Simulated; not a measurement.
# CdSnSb2 at 4 levels of theory: results, times and hardware

The system is a crystal of composition CdSnSb2. A run at the HSE06 level (4 atoms, 6×6×2 k mesh) needed 65 s, on 4 threads of an Arm Neoverse V1.

Cell: 4 atoms, space group P3m1, edges of 4.639, 4.639 and 7.566 Å, angles of 90°, 90° and 120°, 35.25 Å³ per atom. Single points with forces and stress, computed with an electronic-structure code. Settings: no spin polarisation.
- PBE (plane waves to 420 eV with PAW; 6×6×4 mesh; also bands on a path): 7.3 s on 2 threads of an Arm Neoverse V2; no gap, pressure 1.3 GPa, largest force 0.131 eV/Å
- PBEsol (plane waves to 420 eV with PAW; 6×6×2 mesh; also fields on a grid): 2.8 s on 4 threads of an Arm Neoverse V1; no gap, pressure −0.9 GPa, largest force 0.170 eV/Å
- r²SCAN (plane waves to 500 eV with PAW; 6×6×4 mesh; also bands on a path): 15 s on 2 threads of an Arm Neoverse V2; no gap, pressure 0.0 GPa, largest force 0.000 eV/Å
- HSE06 (plane waves to 420 eV with PAW; 6×6×2 mesh; also fields on a grid): 65 s on 4 threads of an Arm Neoverse V1; no gap, pressure −0.1 GPa, largest force 0.043 eV/Å

At the same numerical settings on the same kind of machine, HSE06 took about 23 times as long as PBEsol. No ratio to PBEsol is drawn for r²SCAN, since the runs differ in hardware and settings.

The HSE06 run was launched with `dft run input.yaml --threads 4 --pin off --max-ram 3686MiB --backend cpu --events-out ev --progress --plain --runs-dir out`.

Each time is the wall time of a single run on a shared host, where other jobs can slow it. The times of the program are those of a development build of December 2026. Results belong to these settings; their convergence is not shown here.
